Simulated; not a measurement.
# What HF and r²SCAN cost for Si4H7

Si4H7 (SMILES [SiH][SiH2][SiH+][SiH3]) has 11 atoms, and is taken here with a charge of +1 and with spin multiplicity 1. A run at the r²SCAN-D4/def2-SVP level (107 basis functions) finished in 1.4 s, on 2 threads of an Intel Xeon Platinum 8375C (Ice Lake).

Neighbour distances: Si–Si 2.31 to 2.37 Å, Si–H 1.47 to 1.49 Å. Single points, computed with an electronic-structure code. Each one ran with 2 threads of an Intel Xeon Platinum 8375C (Ice Lake).

| Method | Basis | Energy (hartree) | HOMO–LUMO gap (eV) | Wall time | Notes |
| --- | --- | --- | --- | --- | --- |
| r²SCAN-D4 | def2-SVP (107 functions) | −1161.30767 | 1.34 | 1.4 s | no search from other starts |
| HF | STO-3G (43 functions) | −1146.25229 | – | 0.18 s |  |

No ratio is drawn from the two times, since the runs differ in settings.

The r²SCAN-D4/def2-SVP run was launched with `dft run input.yaml --threads 2 --pin off --max-ram 4350MiB --events-out events.jsonl --progress --plain --runs-dir runs`.

Each time is the wall time of a single run on a shared host, where other jobs can slow it. The program was a development build of December 2026, and later builds may differ in speed. Unless noted, its times include a search for a lower state from other starts. The results hold for the settings shown, and need not be converged.
